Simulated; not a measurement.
# Timings for CH6BLiOSi: HF and r²SCAN

CH6BLiOSi has 11 atoms, and is taken here as neutral and with spin multiplicity 1. A run at the r²SCAN-D4/def2-SVP level (99 basis functions) needed 2.2 s, on 2 threads of an Intel Xeon at 2.7 GHz. Every run below took under ten seconds.

Neighbour distances include: Si–O 1.61 Å, B–O 1.46 Å, B–C 1.46 Å, Li–O 1.95 Å. Single points, run with an electronic-structure code. Hardware for each run: 2 threads of an Intel Xeon at 2.7 GHz.

| Method | Basis | Energy (hartree) | Wall time | Notes |
| --- | --- | --- | --- | --- |
| r²SCAN-D4 | def2-SVP (99 functions) | −438.56427 | 2.2 s | no search from other starts |
| HF | STO-3G (35 functions) | −432.14056 | 0.31 s |  |

No ratio is drawn from the two times, since the runs differ in settings.

The r²SCAN-D4/def2-SVP run was launched with `dft run input.yaml --threads 2 --pin off --max-ram 4350MiB --events-out events.jsonl --progress --plain --runs-dir runs`.

Times are wall-clock times, each measured once on a host shared with other jobs, which makes it rough. The times of the program are those of a development build of December 2026. Unless noted, its times include a search for a lower state from other starts. The results hold for the settings shown, and need not be converged.
